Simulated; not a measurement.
Si2H8Se: results and run times by method

Si2H8Se has 11 atoms, and is taken here as neutral and with spin multiplicity 1. A run at the CCSD(T)/def2-TZVPP level (244 basis functions) took 65 s, on 4 threads of an Intel Xeon Platinum 8175M (Skylake).

Neighbour distances: Si–Se 2.72 Å, Si–Si 2.34 Å, Se–H 1.47 Å, Si–H 1.48 to 1.73 Å. No bond of normal length joins Si2H7Se and H, which come within 0.91 Å. The geometry comes from a search for a transition state. Single points, run with an electronic-structure code. Each run used 4 threads of an Intel Xeon Platinum 8175M (Skylake).

Method     Basis                       Energy (hartree)  Correlation energy (hartree)  HOMO–LUMO gap (eV)  Wall time  Notes
LDA        def2-TZVPP (244 functions)  −2979.45631       –                             –                   1.2 s
PBE-D4     def2-TZVPP (244 functions)  −2984.60745       –                             –                   1.7 s
B97M-V     def2-TZVPP (244 functions)  −2984.68405       –                             –                   6.5 s
r²SCAN-D4  def2-TZVPP (244 functions)  −2985.20646       –                             –                   2.7 s
HF         STO-3G (44 functions)       −2949.20842       –                             –                   0.20 s
B3LYP-D4   def2-TZVPP (244 functions)  −2985.37341       –                             –                   2.4 s
PBE0-D4    def2-TZVPP (244 functions)  −2984.74351       –                             4.86                2.8 s
ωB97M-V    def2-TZVPP (244 functions)  −2985.05493       –                             –                   6.5 s
PBE-QIDH   def2-TZVPP (244 functions)  −2984.24349       –                             –                   4.7 s      19 frozen orbitals
MP2        def2-QZVPP (469 functions)  −2983.24079       −0.91010                      –                   20 s       19 frozen orbitals
RPA@PBE    def2-TZVPP (244 functions)  −2983.25332       −1.04975                      –                   3.3 s      19 frozen orbitals
CCSD(T)    def2-TZVPP (244 functions)  −2982.92862       −0.66378                      –                   65 s       19 frozen orbitals

With matching settings and hardware, PBE-QIDH/def2-TZVPP took about 2.8 times as long as PBE-D4/def2-TZVPP, RPA@PBE/def2-TZVPP about 2.0 times and CCSD(T)/def2-TZVPP about 39 times. No ratio to PBE-D4/def2-TZVPP is drawn for MP2/def2-QZVPP, since the runs differ in settings.

The CCSD(T)/def2-TZVPP run was launched with:
    dft run in.yaml --threads 4 --pin off --events-out ev --progress --plain --max-ram 9574MiB

Times are wall-clock times, each measured once on a host shared with other jobs, which makes it rough. The program was a development build of December 2026, and later builds may differ in speed. Unless noted, its times include a search for a lower state from other starts. Results belong to these settings; their convergence is not shown here.
